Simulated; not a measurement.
# How long does r²SCAN take for AlSiHO3?

AlSiHO3 (SMILES O=[Si]1[O][Al]1[OH]) has 6 atoms, and is taken here as neutral and with spin multiplicity 1. A run at the r²SCAN-D4/def2-SVP level (83 basis functions) needed 4.8 s, on 1 thread of an AMD EPYC (Zen 3). Every run below took under ten seconds.

Neighbour distances: Al–Si 2.34 Å, Si–O 1.51 to 1.63 Å, Al–O 1.64 to 1.83 Å, O–H 0.95 Å. Single points, computed with an electronic-structure code. Each run used 1 thread of an AMD EPYC (Zen 3).
- r²SCAN-D4 (def2-SVP, 83 functions; no search from other starts): 4.8 s; energy −757.79608 hartree, HOMO–LUMO gap 3.48 eV
- HF (STO-3G, 34 functions): 0.62 s; energy −746.59980 hartree

No ratio is drawn from the two times, since the runs differ in settings.

The r²SCAN-D4/def2-SVP run was launched with `dft run input.yaml --threads 1 --pin off --max-ram 2610MiB --events-out events.jsonl --progress --plain --runs-dir runs`.

Times are wall-clock times, each measured once on a host shared with other jobs, which makes it rough. The times of the program are those of a development build of December 2026. Unless noted, its times include a search for a lower state from other starts. Results belong to these settings; their convergence is not shown here.
